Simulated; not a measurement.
The cost of calculations on C2H6BeFSi

C2H6BeFSi has 11 atoms, and is taken here as neutral and with spin multiplicity 2. A run at the r²SCAN-D4/def2-SVP level (99 basis functions) needed 3.6 s, on 2 threads of an Arm Neoverse V1. Every run below took under ten seconds.

Neighbour distances include: Si–F 1.63 Å, Si–C 1.88 to 1.90 Å, Be–Si 2.26 Å, Be–C 1.73 Å. Single points, computed with an electronic-structure code. Settings: unrestricted. Each run used 2 threads of an Arm Neoverse V1.

Method     Basis                    Energy (hartree)  Wall time  Notes
r²SCAN-D4  def2-SVP (99 functions)  −483.52915        3.6 s      no search from other starts
HF         STO-3G (35 functions)    −476.35290        0.20 s

No ratio is drawn from the two times, since the runs differ in settings.

The r²SCAN-D4/def2-SVP run was launched with:
    dft run input.yaml --threads 2 --pin off --max-ram 4350MiB --events-out events.jsonl --progress --plain --runs-dir runs

Times are wall-clock times, each measured once on a host shared with other jobs, which makes it rough. The times of the program are those of a development build of December 2026. Unless noted, its times include a search for a lower state from other starts. Results belong to these settings; their convergence is not shown here.
